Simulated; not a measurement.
# How long does PBE0 take for In11As11H28?

In11As11H28 has 50 atoms, and is taken here as neutral and with spin multiplicity 3, which need not be its ground state. A run at the PBE0-D4/def2-TZVP level (1246 basis functions) finished in 53 s, on one NVIDIA H100 GPU and 11 threads of an AMD EPYC 7R13 (Zen 3).

Neighbour distances: In–As 2.62 to 2.76 Å, In–H 1.74 to 1.75 Å, As–H 1.53 Å. Single points, computed with an electronic-structure code. Settings: def2-TZVP (1246 functions); unrestricted; no search from other starts; density fitting; core potential. Each one ran with one NVIDIA H100 GPU and 11 threads of an AMD EPYC 7R13 (Zen 3).

| Method | Energy (hartree) | Wall time | Notes |
| --- | --- | --- | --- |
| PBE-D4 | −26699.76919 | 28 s | started from an earlier run |
| PBE0-D4 | −26700.49401 | 53 s |  |

No cost ratio is given, since the runs differ in settings.

The PBE0-D4 run was launched with `dft run in.yaml --threads 11 --pin off --events-out ev --progress --plain --max-ram 174080MiB --backend cuda --devices 0, --max-vram 75GiB`.

Times are wall-clock times, each measured once on a shared host, where other jobs can slow it. The program was a development build of December 2026, and later builds may differ in speed. The results hold for the settings shown, and need not be converged.
